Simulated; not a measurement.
# Timings for SiNH6O2: r²SCAN, CCSD(T) and more

SiNH6O2 (SMILES N[SiH](O)[OH2+]) has 10 atoms, and is taken here with a charge of +1 and with spin multiplicity 1. A run at the CCSD(T)/def2-SVP level (90 basis functions) finished in 6.0 s, on 2 threads of an Intel Xeon Platinum 8259CL (Cascade Lake). Every run below took under ten seconds.

Neighbour distances include: Si–O 1.62 to 1.86 Å, Si–N 1.67 Å, Si–H 1.46 Å, O–H 0.96 to 0.97 Å. Single points, computed with an electronic-structure code. Each one ran with 2 threads of an Intel Xeon Platinum 8259CL (Cascade Lake).

| Method | Basis | Energy (hartree) | Correlation energy (hartree) | HOMO–LUMO gap (eV) | Wall time | Notes |
| --- | --- | --- | --- | --- | --- | --- |
| PBE0 | def2-TZVPD (214 functions) | −497.91156 | – | 8.12 | 8.1 s | also forces |
| MP2 | def2-TZVPP (219 functions) | −497.40876 | −0.81316 | – | 6.3 s | 8 frozen orbitals |
| CCSD(T) | def2-SVP (90 functions) | −496.90945 | −0.68786 | – | 6.0 s | 8 frozen orbitals |

No ratio to PBE0/def2-TZVPD is drawn for MP2/def2-TZVPP or CCSD(T)/def2-SVP, since the runs differ in settings.

Another geometry was used too. Neighbour distances include: Si–O 1.59 to 1.86 Å, Si–N 1.69 Å, Si–H 1.44 Å, O–H 0.95 to 0.97 Å. Single point, computed with an electronic-structure code. Settings: def2-SVP (90 functions); no search from other starts. r²SCAN-D4 took 2.0 s on 2 threads of an Intel Xeon Platinum 8259CL (Cascade Lake). Result: energy −497.75460 hartree, HOMO–LUMO gap 6.83 eV.

The CCSD(T)/def2-SVP run was launched with `dft run input.yaml --threads 2 --pin off --max-ram 4350MiB --events-out events.jsonl --progress --plain --runs-dir runs`.

Times are wall-clock times, each measured once on a host shared with other jobs, which makes it rough. The program was a development build of December 2026, and later builds may differ in speed. Unless noted, its times include a search for a lower state from other starts. The results hold for the settings shown, and need not be converged.
